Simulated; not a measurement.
The cost of calculations on C2H4BLi

C2H4BLi has 8 atoms, and is taken here with a charge of +1 and with spin multiplicity 2. A run at the CCSD(T)/def2-SVP level (71 basis functions) took 5.1 s, on 2 threads of an Arm Neoverse V1. Every run below took under ten seconds.

Neighbour distances include: C–C 1.30 Å, B–C 1.49 Å, Li–C 2.21 Å, Li–B 2.38 Å. Single points, run with an electronic-structure code. Settings: unrestricted. Each run used 2 threads of an Arm Neoverse V1.

Method   Basis                       Energy (hartree)  Correlation energy (hartree)  Wall time  Notes
MP2      def2-TZVPP (168 functions)  −110.39015        −0.41669                      5.4 s      3 frozen orbitals
CCSD(T)  def2-SVP (71 functions)     −110.22770        −0.37528                      5.1 s      3 frozen orbitals

No ratio is drawn from the two times, since the runs differ in settings.

Another geometry was used too. Neighbour distances include: C–C 1.29 Å, B–C 1.47 Å, Li–C 2.32 Å, Li–B 2.31 Å. Single point, computed with an electronic-structure code. Settings: def2-SVP (71 functions); unrestricted; no search from other starts. r²SCAN-D4 took 2.2 s on 2 threads of an Arm Neoverse V1. Result: energy −110.52444 hartree.

The CCSD(T)/def2-SVP run was launched with:
    dft run input.yaml --threads 2 --pin off --max-ram 4350MiB --events-out events.jsonl --progress --plain --runs-dir runs

Times are wall-clock times, each measured once on a host shared with other jobs, which makes it rough. The times of the program are those of a development build of December 2026. Unless noted, its times include a search for a lower state from other starts. The results hold for the settings shown, and need not be converged.
